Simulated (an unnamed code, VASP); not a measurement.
# The cost of calculations on Ga3AlN4

The system is a crystal of composition Ga3AlN4. A relaxation of cell and atoms at the r²SCAN+rVV10 level (8 atoms, 6×6×6 k mesh) needed 21 min in VASP, with 1 MPI rank on an AMD EPYC (Zen 5).

Starting cell: 8 atoms, space group I-43m, edges of 4.666 Å, angles of 109.5°, 9.78 Å³ per atom. Relaxation of cell and atoms, run with VASP 6.6.1. Settings: plane waves to 660 eV with PAW (Al, Ga_d, N); a 6×6×6 k mesh; no spin polarisation. r²SCAN+rVV10 took 21 min with 1 MPI rank on an AMD EPYC (Zen 5). Result: relaxed volume 9.75 Å³/atom, no gap.

The time of r²SCAN+rVV10 includes a first relaxation with PBE, which took 3.1 min.

Starting cell: 8 atoms, space group I-43m, edges of 4.878 Å, angles of 109.5°, 11.17 Å³ per atom. Relaxation of cell and atoms, run with the unnamed code. Settings: plane waves to 420 eV with PAW; a 6×6×6 k mesh; no spin polarisation; PBEsol. Result: relaxed volume 9.78 Å³/atom, no gap.

Each step of the r²SCAN+rVV10 run was launched with `mpirun -np 1 vasp_std > vasp.out`.

Times are wall-clock times, each measured once on a host shared with other jobs, which makes it rough. Results belong to these settings; their convergence is not shown here.
